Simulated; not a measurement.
The cost of calculations on C4H6BrCl

C4H6BrCl (SMILES ClC1CC(Br)C1) has 12 atoms, and is taken here as neutral and with spin multiplicity 1. A run at the CCSD(T)/def2-SVP level (136 basis functions) needed 45 s, on 2 threads of an Arm Neoverse V2. Every run below took under a minute.

Neighbour distances: C–Br 1.96 Å, C–Cl 1.80 Å, C–C 1.54 Å, C–H 1.10 Å. Single points, run with an electronic-structure code. Each one ran with 2 threads of an Arm Neoverse V2.

Method   Basis                       Energy (hartree)  Correlation energy (hartree)  Wall time  Notes
MP2      def2-TZVPP (298 functions)  −3188.06365       −1.13969                      14 s       18 frozen orbitals
CCSD(T)  def2-SVP (136 functions)    −3187.27939       −1.00075                      45 s       18 frozen orbitals

No cost ratio is given, since the runs differ in settings.

Another geometry was used too. Neighbour distances: C–Br 1.95 Å, C–Cl 1.78 Å, C–C 1.53 to 1.54 Å, C–H 1.09 Å. Single point, run with an electronic-structure code. Settings: def2-SVP (136 functions); no search from other starts. r²SCAN-D4 took 3.6 s on 2 threads of an Arm Neoverse V2. Result: energy −3189.66704 hartree, HOMO–LUMO gap 5.93 eV.

The CCSD(T)/def2-SVP run was launched with:
    dft run input.yaml --threads 2 --pin off --max-ram 5220MiB --events-out events.jsonl --progress --plain --runs-dir runs

Times are wall-clock times, each measured once on a host shared with other jobs, which makes it rough. The times of the program are those of a development build of December 2026. Unless noted, its times include a search for a lower state from other starts. The results hold for the settings shown, and need not be converged.
